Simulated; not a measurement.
# C4H11NSSi at 2 levels of theory: results, times and hardware

C4H11NSSi (SMILES N[SiH2]C1CCSC1) has 18 atoms, and is taken here as neutral and with spin multiplicity 1. A run at the r²SCAN-D4/def2-SVP level (161 basis functions) needed 2.4 s, on 4 threads of an Arm Neoverse V2.

Neighbour distances include: C–S 1.83 Å, Si–N 1.72 Å, Si–C 1.90 Å, C–C 1.51 to 1.52 Å. Single points, run with an electronic-structure code. Each one ran with 4 threads of an Arm Neoverse V2.

| Method | Basis | Energy (hartree) | Wall time | Notes |
| --- | --- | --- | --- | --- |
| r²SCAN-D4 | def2-SVP (161 functions) | −900.95543 | 2.4 s | no search from other starts |
| HF | STO-3G (54 functions) | −888.60657 | 0.22 s |  |

No ratio is drawn from the two times, since the runs differ in settings.

The r²SCAN-D4/def2-SVP run was launched with `dft run input.yaml --threads 4 --pin off --max-ram 7830MiB --events-out events.jsonl --progress --plain --runs-dir runs`.

Times are wall-clock times, each measured once on a shared host, where other jobs can slow it. The program was a development build of December 2026, and later builds may differ in speed. Unless noted, its times include a search for a lower state from other starts. Results belong to these settings; their convergence is not shown here.
